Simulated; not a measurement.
K2S: results and run times by method

K2S has 3 atoms, and is taken here as neutral and with spin multiplicity 1. A run at the CCSD(T)/def2-TZVPP level (108 basis functions) took 1.8 s, on 4 threads of an Arm Neoverse V1, building on an earlier run. Every run below took under ten seconds.

Neighbour distances: K–S 2.74 Å. Single points, run with an electronic-structure code. Settings: started from an earlier run. Each run used 4 threads of an Arm Neoverse V1.

Method     Basis                       Energy (hartree)  Correlation energy (hartree)  HOMO–LUMO gap (eV)  Dipole (D)  Wall time  Notes
PBE-D4     def2-TZVP (103 functions)   −1597.50060       –                             1.02                –           1.0 s      no search from other starts
revPBE-D4  def2-TZVP (103 functions)   −1597.83157       –                             0.96                –           0.90 s     no search from other starts
B97M-V     def2-TZVP (103 functions)   −1597.69823       –                             1.18                –           4.0 s      no search from other starts
r²SCAN-D4  def2-TZVP (103 functions)   −1598.00681       –                             1.59                0.19        2.4 s      no search from other starts; also forces
B3LYP-D4   def2-TZVP (103 functions)   −1598.15472       –                             1.94                –           1.3 s      no search from other starts
PBE0-D4    def2-TZVP (103 functions)   −1597.62543       –                             2.33                –           1.6 s
ωB97M-V    def2-TZVP (103 functions)   −1598.03375       –                             4.92                –           4.5 s      no search from other starts
MP2        def2-TZVP (103 functions)   −1596.40780       −0.50955                      –                   –           0.50 s     15 frozen orbitals; no search from other starts
RPA@PBE    def2-TZVP (103 functions)   −1596.67409       −0.80135                      –                   –           1.6 s      15 frozen orbitals; no search from other starts
CCSD(T)    def2-TZVPP (108 functions)  −1596.45904       −0.56078                      –                   –           1.8 s      15 frozen orbitals; no search from other starts

No ratio to PBE-D4/def2-TZVP is drawn for the higher levels, because of different settings or a start from an earlier run.

The CCSD(T)/def2-TZVPP run was launched with:
    dft run in.yaml --threads 4 --pin off --events-out ev --progress --plain --max-ram 3916MiB

Each time is the wall time of a single run on a shared host, where other jobs can slow it. The program was a development build of December 2026, and later builds may differ in speed. Unless noted, its times include a search for a lower state from other starts. The results hold for the settings shown, and need not be converged.
